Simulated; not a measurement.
Bi8Te9: results and run times by method

The system is a crystal of composition Bi8Te9. A run at the r²SCAN level (17 atoms, 9×9×9 k mesh) took 46 min, on 2 threads of an Arm Neoverse N1.

Cell: 17 atoms, space group R-3m, edges of 34.992 Å, angles of 7.3°, 35.72 Å³ per atom. Single points with forces, stress, populations and field gradients, run with an electronic-structure code. Settings: a 9×9×9 k mesh; no spin polarisation. Each one ran with 2 threads of an Arm Neoverse N1.

Method  Basis        Gap (eV)  Pressure (GPa)  Largest force (eV/Å)  Wall time  Notes
PBE     PAW, 420 eV  none      0.2             0.071                 15 min
r²SCAN  PAW, 500 eV  0.02      −0.5            0.243                 46 min     also fields on a grid

No ratio is drawn from the two times, since the runs differ in settings.

The r²SCAN run was launched with:
    dft run input.yaml --threads 2 --pin off --max-ram 5120MiB --backend cpu --events-out ev --progress --plain --runs-dir out

Times are wall-clock times, each measured once on a shared host, where other jobs can slow it. The program was a development build of December 2026, and later builds may differ in speed. Gaps are read on the k mesh, which can miss the band edges. The results hold for the settings shown, and need not be converged.
